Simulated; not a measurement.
# What r²SCAN and CCSD(T) cost for C4H12N

C4H12N (SMILES CCC(C)[NH3+]) has 17 atoms, and is taken here with a charge of +1 and with spin multiplicity 1. A run at the CCSD(T)/def2-SVP level (130 basis functions) needed 19 s, on 2 threads of an Intel Xeon Platinum 8488C (Sapphire Rapids).

Neighbour distances: C–N 1.52 Å, C–C 1.51 to 1.52 Å, N–H 1.03 Å, C–H 1.10 Å. Single points, run with an electronic-structure code. Each one ran with 2 threads of an Intel Xeon Platinum 8488C (Sapphire Rapids).
- PBE0 (def2-SVPD, 196 functions; also forces): 6.3 s; energy −213.77129 hartree, HOMO–LUMO gap 9.47 eV
- MP2 (def2-TZVPP, 323 functions; 5 frozen orbitals): 11 s; energy −213.70139 hartree, correlation energy −0.92039 hartree
- CCSD(T) (def2-SVP, 130 functions; 5 frozen orbitals): 19 s; energy −213.39502 hartree, correlation energy −0.84871 hartree

No ratio to PBE0/def2-SVPD is drawn for MP2/def2-TZVPP or CCSD(T)/def2-SVP, since the runs differ in settings.

Another geometry was used too. Neighbour distances: C–N 1.51 Å, C–C 1.52 to 1.53 Å, N–H 1.03 Å, C–H 1.09 Å. Single point, computed with an electronic-structure code. Settings: def2-SVP (130 functions); no search from other starts. r²SCAN-D4 took 2.3 s on 2 threads of an Intel Xeon Platinum 8488C (Sapphire Rapids). Result: energy −213.87662 hartree.

The CCSD(T)/def2-SVP run was launched with `dft run input.yaml --threads 2 --pin off --max-ram 4350MiB --events-out events.jsonl --progress --plain --runs-dir runs`.

Times are wall-clock times, each measured once on a shared host, where other jobs can slow it. The program was a development build of December 2026, and later builds may differ in speed. Unless noted, its times include a search for a lower state from other starts. The results hold for the settings shown, and need not be converged.
